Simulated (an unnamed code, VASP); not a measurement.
How long does HSE06 take for BaSr7Ti8O24?

The system is an interface cell of composition BaSr7Ti8O24. A run at the HSE06 level (40 atoms, 4×4×1 k mesh) took 20 s in the unnamed code, on one NVIDIA GB200 GPU and 8 threads of an Arm Neoverse V2.

Cell: 40 atoms, edges of 3.970, 3.970 and 30.888 Å, angles of 90°. Single points with forces, populations and analysis of states, computed with the unnamed code. Settings: a 4×4×1 k mesh; no spin polarisation. Hardware for each run: one NVIDIA GB200 GPU and 8 threads of an Arm Neoverse V2.

Method  Basis        Gap (eV)  Largest force (eV/Å)  Wall time
r²SCAN  PAW, 500 eV  2.15      0.036                 2.5 s
HSE06   PAW, 420 eV  3.22      0.076                 20 s

No ratio is drawn from the two times, since the runs differ in settings.

The cell is the same as above. Single points with forces, stress and fields on a grid, computed with VASP 6.6.1. Settings: no spin polarisation. Hardware for each run: 1 MPI rank on an Intel Xeon (Emerald Rapids).

Method  Basis                                 k mesh  Gap (eV)  Largest force (eV/Å)
PBEsol  PAW (Ba_sv, O, Sr_sv, Ti_sv), 520 eV  5×5×1   1.78      0.049
r²SCAN  PAW (Ba_sv, O, Sr_sv, Ti_sv), 580 eV  4×4×1   2.15      0.078

The HSE06 run was launched with:
    dft run in.yaml --threads 8 --pin off --max-ram 118750MiB --runs-dir r --events-out ev --progress --plain --backend cuda --devices 0, --max-vram 170GiB

Times are wall-clock times, each measured once on a shared host, where other jobs can slow it. Other jobs may have used the GPU too. The times of the unnamed code are those of a development build of December 2026. Gaps lie between the cell's highest filled and lowest empty level on the k mesh. The results hold for the settings shown, and need not be converged.
